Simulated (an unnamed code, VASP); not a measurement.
# How long does r²SCAN take for K2GeTe3?

The system is a crystal of composition K2GeTe3. A relaxation of cell and atoms at the r²SCAN+rVV10 level (6 atoms, 4×4×4 k mesh) took 48 s in the unnamed code, on 2 threads of an AMD EPYC 7R43 (Zen 3).

Starting cell: 6 atoms, space group R-3m, edges of 6.026 Å, angles of 71.3°, 31.75 Å³ per atom. Relaxation of cell and atoms, computed with the unnamed code. Settings: plane waves to 500 eV with PAW; a 4×4×4 k mesh; no spin polarisation. r²SCAN+rVV10 took 48 s on 2 threads of an AMD EPYC 7R43 (Zen 3). Result: relaxed volume 32.39 Å³/atom, no gap.

The cell is the same as at the start above. Single point with forces and stress, computed with VASP 6.6.1. Settings: plane waves to 500 eV with PAW (Ge_d, K_sv, Te); a 4×4×4 k mesh; no spin polarisation; PBEsol. Result: no gap, pressure 0.0 GPa.

The r²SCAN+rVV10 run was launched with `dft run input.yaml --threads 2 --pin off --max-ram 2211MiB --backend cpu --events-out ev --progress --plain --runs-dir out`.

Each time is the wall time of a single run on a shared host, where other jobs can slow it. The times of the unnamed code are those of a development build of December 2026. The results hold for the settings shown, and need not be converged.
